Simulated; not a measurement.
# Timings for ZrSe3: PBE and r²SCAN

The system is a crystal of composition ZrSe3. A relaxation of cell and atoms at the r²SCAN level (4 atoms, 6×6×6 k mesh) finished in 77 s, on 1 thread of an Arm Neoverse V2. Every run below took under five minutes.

Starting cell: 4 atoms, space group I4/mmm, edges of 5.831 Å, angles of 135.6°, 135.6° and 64.7°, 23.96 Å³ per atom. Relaxations of cell and atoms, run with an electronic-structure code. Settings: a 6×6×6 k mesh; no spin polarisation.
- PBE (plane waves to 420 eV with PAW): 17 s on 1 thread of an Intel Xeon 6975P-C (Granite Rapids); relaxed volume 20.08 Å³/atom, no gap
- r²SCAN (plane waves to 500 eV with PAW): 77 s on 1 thread of an Arm Neoverse V2; relaxed volume 20.02 Å³/atom, no gap

No ratio is drawn from the two times, since the runs differ in hardware and settings.

The r²SCAN run was launched with `dft run input.yaml --threads 1 --pin off --max-ram 3072MiB --backend cpu --events-out ev --progress --plain --runs-dir out`.

Each time is the wall time of a single run on a host shared with other jobs, which makes it rough. The program was a development build of December 2026, and later builds may differ in speed. Results belong to these settings; their convergence is not shown here.
